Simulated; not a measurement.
# SnSiH3OF3 at 2 levels of theory: results, times and hardware

SnSiH3OF3 (SMILES O[SiH](F)[SnH]([F])[F]) has 9 atoms, and is taken here as neutral and with spin multiplicity 1. A run at the r²SCAN-D4/def2-SVP level (115 basis functions) took 2.9 s, on 2 threads of an Arm Neoverse V2. Every run below took under ten seconds.

Neighbour distances include: Sn–Si 2.55 Å, Sn–F 2.00 Å, Si–F 1.60 Å, Si–O 1.60 Å. Single points, computed with an electronic-structure code. Each one ran with 2 threads of an Arm Neoverse V2.

| Method | Basis | Energy (hartree) | HOMO–LUMO gap (eV) | Wall time | Notes |
| --- | --- | --- | --- | --- | --- |
| r²SCAN-D4 | def2-SVP (115 functions) | −879.99539 | 5.37 | 2.9 s | no search from other starts; core potential |
| HF | STO-3G (59 functions) | −6618.63166 | – | 0.67 s |  |

No ratio is drawn from the two times, since the runs differ in settings.

The r²SCAN-D4/def2-SVP run was launched with `dft run input.yaml --threads 2 --pin off --max-ram 5220MiB --events-out events.jsonl --progress --plain --runs-dir runs`.

Each time is the wall time of a single run on a host shared with other jobs, which makes it rough. The times of the program are those of a development build of December 2026. Unless noted, its times include a search for a lower state from other starts. Results belong to these settings; their convergence is not shown here.
